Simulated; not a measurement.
# What LDA and HSE06 cost for ZnSi11N15

The system is a supercell of composition ZnSi11N15. A run at the HSE06 level (27 atoms, 1×1×1 shifted k mesh) took 26 s, on one NVIDIA H100 GPU and 2 threads of an AMD EPYC 7R13 (Zen 3). Every run below took under a minute.

Cell: 27 atoms, edges of 7.663, 7.663 and 5.852 Å, angles of 90°, 90° and 120°, 11.02 Å³ per atom. Single points with forces, run with an electronic-structure code. Settings: a 1×1×1 shifted k mesh; spin-polarised; total moment held. Each one ran with one NVIDIA H100 GPU and 2 threads of an AMD EPYC 7R13 (Zen 3).

| Method | Basis | Gap (eV) | Largest force (eV/Å) | Net moment (μB) | Wall time |
| --- | --- | --- | --- | --- | --- |
| LDA | PAW (an earlier set), 420 eV | 0.65 | 0.326 | 1.00 | 5.4 s |
| PBEsol | PAW (an earlier set), 420 eV | 0.79 | 0.159 | 1.00 | 5.4 s |
| r²SCAN | PAW (an earlier set), 500 eV | 1.44 | 0.412 | 1.00 | 6.5 s |
| HSE06 | PAW (an earlier set), 420 eV | 2.32 | 0.513 | 1.00 | 26 s |

No ratio to LDA is drawn for r²SCAN or HSE06, because of different settings or searches for a lower state. From LDA to HSE06 the gap goes from 0.65 to 2.32 eV. At one k point in this cell, the results of HSE06 may be off.

Times are wall-clock times, each measured once on a shared host, where other jobs can slow it. Other jobs may have used the GPU too. The program was a development build of December 2026, and later builds may differ in speed. With spin, its times can include a search for a lower state. Gaps lie between the cell's highest filled and lowest empty level on the k mesh. The 1×1×1 mesh is coarse, and a denser one would cost more. The results hold for the settings shown, and need not be converged.
